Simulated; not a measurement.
The cost of calculations on CH2B2OSi

CH2B2OSi (SMILES B1=[Si]=COB1) has 7 atoms, and is taken here as neutral and with spin multiplicity 1. A run at the CCSD(T)/def2-TZVPP level (194 basis functions) finished in 50 s, on 2 threads of an AMD EPYC 7R32.

Neighbour distances include: Si–C 1.87 Å, B–Si 1.91 Å, C–O 1.30 Å, B–O 1.48 Å. Single points, computed with an electronic-structure code. Settings: def2-TZVPP (194 functions). Each one ran with 2 threads of an AMD EPYC 7R32.

Method     Energy (hartree)  Correlation energy (hartree)  HOMO–LUMO gap (eV)  Wall time  Notes
PBE-D4     −453.30513        –                             –                   1.9 s
r²SCAN-D4  −453.52637        –                             –                   3.9 s
B3LYP-D4   −453.67737        –                             –                   2.7 s
PBE0-D4    −453.32801        –                             3.18                2.9 s
ωB97M-V    −453.56615        –                             –                   8.0 s
CCSD(T)    −452.84393        −0.76119                      –                   50 s       9 frozen orbitals

On like hardware and at like settings, r²SCAN-D4 took about 2.0 times as long as PBE-D4, ωB97M-V about 4.1 times and CCSD(T) about 26 times.

The CCSD(T) run was launched with:
    dft run in.yaml --threads 2 --pin off --events-out ev --progress --plain --max-ram 4352MiB

Times are wall-clock times, each measured once on a host shared with other jobs, which makes it rough. The times of the program are those of a development build of December 2026. Unless noted, its times include a search for a lower state from other starts. The results hold for the settings shown, and need not be converged.
